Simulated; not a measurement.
# How long does MP2 take for C4H8CuN4?

C4H8CuN4 has 17 atoms, and is taken here as neutral and with spin multiplicity 2. A run at the MP2/def2-TZVP level (341 basis functions) needed 33 s, on 4 threads of an Arm Neoverse V2, building on an earlier run. Every run below took under a minute.

Neighbour distances include: Cu–N 2.15 Å, Cu–C 1.94 Å, C–N 1.18 to 1.47 Å, C–C 1.53 Å. Single points, run with an electronic-structure code. Settings: def2-TZVP (341 functions); unrestricted; no search from other starts; started from an earlier run. Each run used 4 threads of an Arm Neoverse V2.
- PBE-D4: 11 s; energy −2016.22255 hartree
- r²SCAN-D4: 26 s; energy −2016.69257 hartree
- LC-ωPBE: 18 s; energy −2016.43700 hartree
- PBE0-D4: 36 s; energy −2016.22539 hartree
- MP2 (17 frozen orbitals): 33 s; energy −2014.83198 hartree, correlation energy −1.79831 hartree

No ratio to PBE-D4 is drawn for the higher levels, because of a start from an earlier run.

The MP2 run was launched with `dft run in.yaml --threads 4 --pin off --events-out ev --progress --plain --max-ram 6963MiB`.

Times are wall-clock times, each measured once on a shared host, where other jobs can slow it. The times of the program are those of a development build of December 2026. Results belong to these settings; their convergence is not shown here.
